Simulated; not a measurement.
# Timings for CH5OSi: r²SCAN and PBE0

CH5OSi (SMILES C[SiH2][O-]) has 8 atoms, and is taken here with a charge of −1 and with spin multiplicity 3, which need not be its ground state. A run at the PBE0/def2-TZVPD level (165 basis functions) needed 2.2 min, on 2 threads of an Intel Xeon at 2.5 GHz (Skylake/Cascade Lake).

Neighbour distances: Si–O 1.59 Å, Si–C 1.92 Å, Si–H 1.54 Å, C–H 1.10 Å. Single point, computed with an electronic-structure code. Settings: def2-TZVPD (165 functions); unrestricted. PBE0 took 2.2 min on 2 threads of an Intel Xeon at 2.5 GHz (Skylake/Cascade Lake). Result: energy −405.54017 hartree.

Another geometry was used too. Neighbour distances: Si–O 1.54 Å, Si–C 1.92 Å, Si–H 1.51 Å, C–H 1.09 Å. Single point, computed with an electronic-structure code. Settings: def2-SVPD (107 functions); unrestricted; no search from other starts. r²SCAN-D4 took 8.1 s on 2 threads of an Intel Xeon at 2.5 GHz (Skylake/Cascade Lake). Result: energy −405.44858 hartree.

The PBE0/def2-TZVPD run was launched with `dft run input.yaml --threads 2 --pin off --max-ram 4350MiB --events-out events.jsonl --progress --plain --runs-dir runs`.

Each time is the wall time of a single run on a shared host, where other jobs can slow it. The times of the program are those of a development build of December 2026. Unless noted, its times include a search for a lower state from other starts. The results hold for the settings shown, and need not be converged.
